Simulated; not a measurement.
InHSeCl2 at 3 levels of theory: results, times and hardware

InHSeCl2 has 5 atoms, and is taken here as neutral and with spin multiplicity 1. A run at the CCSD(T)/def2-SVP level (99 basis functions) took 15 s, on 2 threads of an Intel Xeon Platinum 8259CL (Cascade Lake). Every run below took under a minute.

Neighbour distances: In–Se 2.56 Å, In–Cl 2.35 to 2.88 Å, Se–Cl 2.26 Å, In–H 1.71 Å. Single points, run with an electronic-structure code. Settings: core potential. Hardware for each run: 2 threads of an Intel Xeon Platinum 8259CL (Cascade Lake).

Method   Basis                       Energy (hartree)  Correlation energy (hartree)  Wall time  Notes
MP2      def2-TZVPP (196 functions)  −3509.66430       −0.92120                      11 s       23 frozen orbitals
CCSD(T)  def2-SVP (99 functions)     −3508.74736       −0.62758                      15 s       23 frozen orbitals

No cost ratio is given, since the runs differ in settings.

Another geometry was used too. Neighbour distances: In–Se 2.55 Å, In–Cl 2.29 to 2.88 Å, Se–Cl 2.20 Å, In–H 1.72 Å. Single point, run with an electronic-structure code. Settings: def2-SVP (99 functions); no search from other starts; core potential. r²SCAN-D4 took 3.9 s on 2 threads of an Intel Xeon Platinum 8259CL (Cascade Lake). Result: energy −3512.18161 hartree, HOMO–LUMO gap 2.59 eV.

The CCSD(T)/def2-SVP run was launched with:
    dft run input.yaml --threads 2 --pin off --max-ram 5220MiB --events-out events.jsonl --progress --plain --runs-dir runs

Times are wall-clock times, each measured once on a host shared with other jobs, which makes it rough. The program was a development build of December 2026, and later builds may differ in speed. Unless noted, its times include a search for a lower state from other starts. Results belong to these settings; their convergence is not shown here.
